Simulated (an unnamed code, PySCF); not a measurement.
Timings for C3H6N2Si: CCSD(T) and more

C3H6N2Si (SMILES [SiH3]n1ccnc1) has 12 atoms, and is taken here as neutral and with spin multiplicity 1. A run at the CCSD(T)/def2-SVP level (118 basis functions) took 5.7 s in the unnamed code, on 2 threads of an Intel Xeon 6975P-C (Granite Rapids).

Neighbour distances include: Si–N 1.75 Å, C–N 1.29 to 1.37 Å, C–C 1.36 Å, Si–H 1.46 Å. NMR calculations, computed with PySCF 2.14.0 (with in-house routines). Settings: density fitting. Each one ran with 1 thread of an Arm Neoverse V1.

Method   Basis                     Mean C shielding (ppm)  Mean H shielding (ppm)  HOMO–LUMO gap (eV)  Notes
HCTH407  STO-3G (40 functions)     128.9                   28.48                   5.65
PBE0     pcSseg-1 (139 functions)  50.8                    25.54                   6.80                also field gradients

Another geometry was used too. Neighbour distances include: Si–N 1.78 Å, C–N 1.31 to 1.39 Å, C–C 1.38 Å, Si–H 1.49 Å. Single points, computed with the unnamed code. Each run used 2 threads of an Intel Xeon 6975P-C (Granite Rapids).

Method   Basis                       Energy (hartree)  Correlation energy (hartree)  Wall time  Notes
MP2      def2-TZVPP (281 functions)  −516.03124        −1.00242                      5.7 s      10 frozen orbitals
CCSD(T)  def2-SVP (118 functions)    −515.56498        −0.89388                      5.7 s      10 frozen orbitals

No ratio is drawn from the two times, since the runs differ in settings.

Neighbour distances include: Si–N 1.75 Å, C–N 1.29 to 1.37 Å, C–C 1.36 Å, Si–H 1.46 Å. Single point, computed with the unnamed code. Settings: def2-SVP (118 functions); no search from other starts. r²SCAN-D4 took 1.2 s on 2 threads of an Intel Xeon 6975P-C (Granite Rapids). Result: energy −516.51219 hartree, HOMO–LUMO gap 5.50 eV.

The CCSD(T)/def2-SVP run was launched with:
    dft run input.yaml --threads 2 --pin off --max-ram 5220MiB --events-out events.jsonl --progress --plain --runs-dir runs

Times are wall-clock times, each measured once on a host shared with other jobs, which makes it rough. The unnamed code was a development build of December 2026, and later builds may differ in speed. Unless noted, its times include a search for a lower state from other starts. Results belong to these settings; their convergence is not shown here.
